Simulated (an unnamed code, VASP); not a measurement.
What PBE and B3LYP cost for Hf

The system is a crystal of composition Hf. A relaxation of cell and atoms at the B3LYP level (2 atoms, 5×5×3 k mesh) needed 2.9 min in the unnamed code, on 2 threads of an Intel Xeon at 2.5 GHz (Skylake/Cascade Lake).

Starting cell: 2 atoms, space group P6_3/mmc, edges of 3.197, 3.197 and 5.058 Å, angles of 90°, 90° and 120°, 22.38 Å³ per atom. Relaxations of cell and atoms, run with the unnamed code. Settings: no spin polarisation.

Method  Basis                         k mesh   Relaxed volume (Å³/atom)  Gap (eV)  Wall time  Hardware                                                 Notes
PBE     PAW, 420 eV                   10×10×5  22.51                     none      11 s       2 threads, Intel Xeon at 2.5 GHz (Skylake/Cascade Lake)  also fields on a grid
r²SCAN  PAW (an earlier set), 500 eV  11×11×6  22.38                     none      22 s       2 threads, Arm Neoverse V1
HF      PAW, 420 eV                   5×5×3    25.19                     none      6.6 min    2 threads, Intel Xeon at 2.5 GHz (Skylake/Cascade Lake)  also fields on a grid
B3LYP   PAW, 420 eV                   5×5×3    22.89                     none      2.9 min    2 threads, Intel Xeon at 2.5 GHz (Skylake/Cascade Lake)
HSE06   PAW, 420 eV                   5×5×3    22.52                     none      3.2 min    2 threads, Intel Xeon at 2.5 GHz (Skylake/Cascade Lake)
PBE0    PAW, 420 eV                   5×5×3    22.56                     none      2.9 min    2 threads, Intel Xeon at 2.5 GHz (Skylake/Cascade Lake)  also fields on a grid

No ratio to PBE is drawn for the higher levels, since the runs differ in hardware or settings.

The cell is the same as at the start above. Single points with forces and stress, computed with VASP 6.6.1. Settings: a 6×6×3 k mesh; no spin polarisation.

Method  Basis                Gap (eV)  Pressure (GPa)  Notes
PBEsol  PAW (Hf_pv), 400 eV  none      −3.6            also field gradients
r²SCAN  PAW (Hf_pv), 520 eV  none      −0.3
HSE06   PAW (Hf_pv), 400 eV  none      0.1             also field gradients

Another cell: 2 atoms, space group P6_3/mmc, edges of 3.158, 3.158 and 5.005 Å, angles of 90°, 90° and 120°, 21.61 Å³ per atom. Single points with forces and populations, computed with the unnamed code. Settings: an 11×11×6 k mesh; no spin polarisation.

Method  Basis        Gap (eV)  Wall time  Hardware
PBE     PAW, 420 eV  none      3.6 s      1 × NVIDIA H100 + 2 threads, AMD EPYC 7R13 (Zen 3)
r²SCAN  PAW, 500 eV  none      1.7 s      1 × NVIDIA GB300 + 8 threads, Arm Neoverse V2
PBE0    PAW, 420 eV  none      2.5 min    1 × NVIDIA H100 + 2 threads, AMD EPYC 7R13 (Zen 3)

No ratio to PBE is drawn for r²SCAN or PBE0, because of different hardware or settings or a GPU on a shared host.

The B3LYP run was launched with:
    dft run input.yaml --threads 2 --pin off --max-ram 5632MiB --backend cpu --events-out ev --progress --plain --runs-dir out

Times are wall-clock times, each measured once on a shared host, where other jobs can slow it. Other jobs may have used the GPU too. The times of the unnamed code are those of a development build of December 2026. The 5×5×3 mesh is coarse, and a denser one would cost more. The results hold for the settings shown, and need not be converged.
